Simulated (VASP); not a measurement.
# Cu11 at 2 levels of theory: results, times and hardware

The system is a supercell of composition Cu11. A run at the r²SCAN level (11 atoms, 2×3×3 k mesh) finished in 14 min in VASP, with 1 MPI rank on an Intel Xeon Platinum 8481C (Sapphire Rapids).

Cell: 11 atoms, edges of 7.383, 4.922 and 4.922 Å, angles of 108.2°, 108.2° and 112°, 12.50 Å³ per atom. Single points with forces and stress, computed with VASP 6.6.1. Settings: no spin polarisation.
- PBEsol (plane waves to 520 eV with PAW (Cu); 3×4×4 mesh): 4.6 min with 1 MPI rank on an Intel Xeon (Emerald Rapids); no gap, pressure −4.1 GPa, largest force 0.422 eV/Å
- r²SCAN (plane waves to 580 eV with PAW (Cu); 2×3×3 mesh): 14 min with 1 MPI rank on an Intel Xeon Platinum 8481C (Sapphire Rapids); no gap, pressure −2.5 GPa, largest force 0.446 eV/Å

No ratio is drawn from the two times, since the runs differ in hardware and settings. The time of r²SCAN includes a first step with PBE, which took 3.5 min.

Each step of the r²SCAN run was launched with `mpirun -np 1 vasp_std > vasp.out`.

Each time is the wall time of a single run on a host shared with other jobs, which makes it rough. The 2×3×3 mesh is coarse, and a denser one would cost more. The results hold for the settings shown, and need not be converged.
